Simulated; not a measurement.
# How long does r²SCAN take for LiLa4AlO8?

The system is a crystal of composition LiLa4AlO8. A run at the r²SCAN level (14 atoms, 4×4×4 k mesh) needed 67 s, on 1 thread of an Intel Xeon Platinum 8259CL (Cascade Lake). Every run below took under five minutes.

Cell: 14 atoms, space group Cmmm, edges of 6.895, 6.895 and 5.395 Å, angles of 90°, 90° and 134.1°, 13.17 Å³ per atom. Single points with forces, stress, populations and field gradients, run with an electronic-structure code. Settings: a 4×4×4 k mesh; no spin polarisation. Each run used 1 thread of an Intel Xeon Platinum 8259CL (Cascade Lake).
- PBE (plane waves to 420 eV with PAW): 32 s; gap 2.39 eV, pressure −0.1 GPa, largest force 0.065 eV/Å
- r²SCAN (plane waves to 500 eV with PAW; also fields on a grid): 67 s; gap 2.80 eV, pressure −2.5 GPa, largest force 0.185 eV/Å

No cost ratio is given, since the runs differ in settings.

The r²SCAN run was launched with `dft run input.yaml --threads 1 --pin off --max-ram 2560MiB --backend cpu --events-out ev --progress --plain --runs-dir out`.

Each time is the wall time of a single run on a host shared with other jobs, which makes it rough. The times of the program are those of a development build of December 2026. Gaps are read on the k mesh, which can miss the band edges. The results hold for the settings shown, and need not be converged.
